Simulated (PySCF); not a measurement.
Timings for ZnH2F2: CAM-B3LYP and PBE0

ZnH2F2 has 5 atoms, and is taken here with a charge of +2 and with spin multiplicity 1. An NMR calculation at the PBE0/pcSseg-2 level (173 basis functions) needed 17 s in PySCF, on 1 thread of an Arm Neoverse V1. Every run below took under a minute.

Neighbour distances: Zn–F 1.88 Å, F–H 0.95 Å. TDDFT calculation with polarisability, run with PySCF 2.14.0 (with in-house routines). Settings: def2-SVPD (96 functions); density fitting. CAM-B3LYP (6 singlets and 2 triplets) took 5.8 s on 1 thread of an Arm Neoverse V1. Result: lowest singlet excitation 8.10 eV, HOMO–LUMO gap 12.38 eV.

The geometry is the same as above. NMR calculation with field gradients, computed with PySCF 2.14.0 (with in-house routines). Settings: pcSseg-2 (173 functions); density fitting. PBE0 took 17 s on 1 thread of an Arm Neoverse V1. Result: mean H shielding 20.72 ppm, HOMO–LUMO gap 9.70 eV.

Each time is the wall time of a single run on a host shared with other jobs, which makes it rough. The results hold for the settings shown, and need not be converged.
